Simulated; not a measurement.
# Timings for CH4AlLiO: PBE, CCSD(T) and more

CH4AlLiO (SMILES [Li][AlH][O]C) has 8 atoms, and is taken here as neutral and with spin multiplicity 1. A run at the CCSD(T)/def2-TZVPP level (179 basis functions) took 22 s, on 2 threads of an Intel Xeon Platinum 8375C (Ice Lake). Every run below took under a minute.

Neighbour distances include: Al–O 1.72 Å, Li–Al 2.62 Å, C–O 1.39 Å, Al–H 1.63 Å. Single points, computed with an electronic-structure code. Settings: def2-TZVPP (179 functions). Each one ran with 2 threads of an Intel Xeon Platinum 8375C (Ice Lake).
- PBE-D4: 1.5 s; energy −365.45930 hartree
- r²SCAN-D4: 3.0 s; energy −365.65760 hartree
- B3LYP-D4: 2.2 s; energy −365.79914 hartree
- PBE0-D4: 2.0 s; energy −365.49210 hartree, HOMO–LUMO gap 3.67 eV
- ωB97M-V: 6.0 s; energy −365.67986 hartree
- CCSD(T) (7 frozen orbitals): 22 s; energy −365.08555 hartree, correlation energy −0.58517 hartree

On like hardware and at like settings, r²SCAN-D4 took about 2.0 times as long as PBE-D4, ωB97M-V about 4.0 times and CCSD(T) about 14 times.

The CCSD(T) run was launched with `dft run in.yaml --threads 2 --pin off --events-out ev --progress --plain --max-ram 4352MiB`.

Times are wall-clock times, each measured once on a shared host, where other jobs can slow it. The program was a development build of December 2026, and later builds may differ in speed. Unless noted, its times include a search for a lower state from other starts. The results hold for the settings shown, and need not be converged.
